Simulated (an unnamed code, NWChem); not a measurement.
# CH5SSn at 14 levels of theory: results, times and hardware

CH5SSn (SMILES [CH3][SnH][SH]) has 8 atoms, and is taken here as neutral and with spin multiplicity 2. A run at the CCSD(T)/def2-TZVPP level (193 basis functions) needed 2.6 min in the unnamed code, on 4 threads of an Arm Neoverse V2.

Neighbour distances include: Sn–S 2.42 Å, Sn–C 2.16 Å, Sn–H 1.73 Å, S–H 1.34 Å. Single points, run with the unnamed code. Settings: unrestricted; core potential. Each run used 4 threads of an Arm Neoverse V2.

| Method | Basis | Energy (hartree) | Correlation energy (hartree) | Dipole (D) | Wall time | Notes |
| --- | --- | --- | --- | --- | --- | --- |
| BLYP-D4 | def2-TZVPP (193 functions) | −653.55885 | – | – | 1.8 s |  |
| revPBE-D4 | def2-TZVPP (193 functions) | −653.60933 | – | – | 1.8 s |  |
| B97M-V | def2-TZVPP (193 functions) | −653.52906 | – | – | 8.0 s |  |
| r²SCAN-D4 | def2-TZVPP (193 functions) | −653.65972 | – | 2.17 | 4.9 s | also forces |
| CAM-B3LYP-D4 | def2-TZVPP (193 functions) | −653.60046 | – | – | 3.1 s |  |
| HSE06-D4 | def2-TZVPP (193 functions) | −653.43756 | – | – | 3.0 s |  |
| PBE0-D4 | def2-TZVPP (193 functions) | −653.44953 | – | – | 2.7 s |  |
| PBE-QIDH | def2-TZVPP (193 functions) | −653.15491 | – | – | 3.9 s | 10 frozen orbitals |
| MP2 | def2-QZVPP (359 functions) | −652.61623 | −0.90946 | – | 11 s | 10 frozen orbitals |
| RPA@PBE | def2-TZVPP (193 functions) | −652.72394 | −1.08042 | – | 4.1 s | 10 frozen orbitals |
| CCSD(T) | def2-TZVPP (193 functions) | −652.42098 | −0.72951 | – | 2.6 min | 10 frozen orbitals |

No ratio to BLYP-D4/def2-TZVPP is drawn for the higher levels, because of different settings or searches for a lower state.

Neighbour distances include: Sn–S 2.42 Å, Sn–C 2.16 Å, Sn–H 1.73 Å, S–H 1.34 Å. Single points, computed with NWChem 7.3.0. Settings: unrestricted. Each one ran with 1 thread of an Intel Xeon Platinum 8375C (Ice Lake).

| Method | Basis | Energy (hartree) | Dipole (D) | Notes |
| --- | --- | --- | --- | --- |
| HF | 3-21G (63 functions) | −6432.39975 | – | also forces |
| ωB97X | def2-SVP (83 functions) | −653.45743 | 2.31 | core potential; also forces |
| B2PLYP | 3-21G (63 functions) | −6435.01057 | – | 24 frozen orbitals |

No ratio to HF/3-21G is drawn for ωB97X/def2-SVP or B2PLYP/3-21G, since the runs differ in settings.

The CCSD(T)/def2-TZVPP run was launched with `dft run in.yaml --threads 4 --pin off --events-out ev --progress --plain --max-ram 10444MiB`.

Each time is the wall time of a single run on a shared host, where other jobs can slow it. The times of the unnamed code are those of a development build of December 2026. Unless noted, its times include a search for a lower state from other starts. The results hold for the settings shown, and need not be converged.
